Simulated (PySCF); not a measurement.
[The picture that belongs here is missing.]

Figure 1: B3H6N3, SMILES `B1NBNBN1`. Rigid stretch of the N2–H8 bond. The two CASSCF(2,2) natural orbitals nearest half filling (orbital 1 the more occupied).

Method: 6-31G* basis; geometry: GFN2-xTB; program: PySCF.

Cartesian coordinates (Å):

```
B1       1.3861   -0.3849    0.0000
N2       0.3488   -1.3501    0.0000
B3      -1.0264   -1.0079    0.0000
N4      -1.3436    0.3730    0.0000
B5      -0.3597    1.3928    0.0000
N6       0.9949    0.9771    0.0000
H7       2.5185   -0.6993    0.0000
H8       0.6010   -2.3265    0.0000
H9      -1.8648   -1.8314    0.0000
H10     -2.3153    0.6428    0.0000
H11     -0.6536    2.5307    0.0000
H12      1.7143    1.6837    0.0000
```

**How do the occupations change along the stretch?**

1.22 Å: 1.96 and 0.04; 1.58 Å: 1.88 and 0.12; 1.84 Å: 1.77 and 0.23; 2.24 Å: 1.54 and 0.46. At the longest distance computed (2.86 Å) they are 1.23 and 0.77, and the effective number of unpaired electrons is 1.8.

**Where does the UHF solution part from RHF?**

Between 1.38 Å (⟨S²⟩ = 0, the two coincide) and 1.58 Å (⟨S²⟩ = 0.27); at 2.86 Å ⟨S²⟩ is 1.00 and UHF lies 4.4 eV below RHF.

**How much energy does the stretch cost?**

By CASSCF, 4.8 eV from the lowest point of the scan (1.02 Å) to 2.86 Å; RHF gives 8.6 eV. The fragments aren't relaxed and dynamic correlation is missing, so this isn't a bond dissociation energy.

Timing: the PySCF run behind this (12 atoms in its input) took 7 min (wall time) on one thread of Arm Neoverse V2. The host was shared, so the time is rough.
